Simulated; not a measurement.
# How long does r²SCAN take for CH5KSSn?

CH5KSSn (SMILES C[S+]1[K-][SnH2]1) has 9 atoms, and is taken here as neutral and with spin multiplicity 1. A run at the r²SCAN-D4/def2-SVP level (107 basis functions) needed 7.8 s, on 2 threads of an Intel Xeon at 2.5 GHz (Skylake/Cascade Lake). Every run below took under ten seconds.

Neighbour distances include: K–Sn 3.26 Å, Sn–S 2.51 Å, K–S 2.89 Å, C–S 1.79 Å. Single points, computed with an electronic-structure code. Each run used 2 threads of an Intel Xeon at 2.5 GHz (Skylake/Cascade Lake).
- r²SCAN-D4 (def2-SVP, 107 functions; no search from other starts; core potential): 7.8 s; energy −1253.32654 hartree
- HF (STO-3G, 59 functions): 3.3 s; energy −6989.89814 hartree

No ratio is drawn from the two times, since the runs differ in settings.

The r²SCAN-D4/def2-SVP run was launched with `dft run input.yaml --threads 2 --pin off --max-ram 4350MiB --events-out events.jsonl --progress --plain --runs-dir runs`.

Times are wall-clock times, each measured once on a shared host, where other jobs can slow it. The program was a development build of December 2026, and later builds may differ in speed. Unless noted, its times include a search for a lower state from other starts. The results hold for the settings shown, and need not be converged.
